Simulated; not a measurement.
C5H4Br2: results and run times by method

C5H4Br2 (SMILES BrC1=CC=CC1Br) has 11 atoms, and is taken here as neutral and with spin multiplicity 1. A run at the CCSD(T)/def2-SVP level (154 basis functions) took 1.9 min, on 2 threads of an Arm Neoverse V2. Every run below took under five minutes.

Neighbour distances: C–Br 1.87 to 1.97 Å, C–C 1.35 to 1.50 Å, C–H 1.09 to 1.10 Å. Single points, run with an electronic-structure code. Each run used 2 threads of an Arm Neoverse V2.

Method   Basis                       Energy (hartree)  Correlation energy (hartree)  Wall time  Notes
MP2      def2-TZVPP (307 functions)  −5337.86833       −1.34719                      25 s       23 frozen orbitals
CCSD(T)  def2-SVP (154 functions)    −5336.86950       −1.19141                      1.9 min    23 frozen orbitals

No cost ratio is given, since the runs differ in settings.

Another geometry was used too. Neighbour distances: C–Br 1.87 to 1.97 Å, C–C 1.34 to 1.50 Å, C–H 1.07 to 1.09 Å. Single point, computed with an electronic-structure code. Settings: def2-SVP (154 functions); no search from other starts. r²SCAN-D4 took 4.8 s on 2 threads of an Arm Neoverse V2. Result: energy −5340.31613 hartree, HOMO–LUMO gap 2.99 eV.

The CCSD(T)/def2-SVP run was launched with:
    dft run input.yaml --threads 2 --pin off --max-ram 5220MiB --events-out events.jsonl --progress --plain --runs-dir runs

Each time is the wall time of a single run on a host shared with other jobs, which makes it rough. The times of the program are those of a development build of December 2026. Unless noted, its times include a search for a lower state from other starts. Results belong to these settings; their convergence is not shown here.
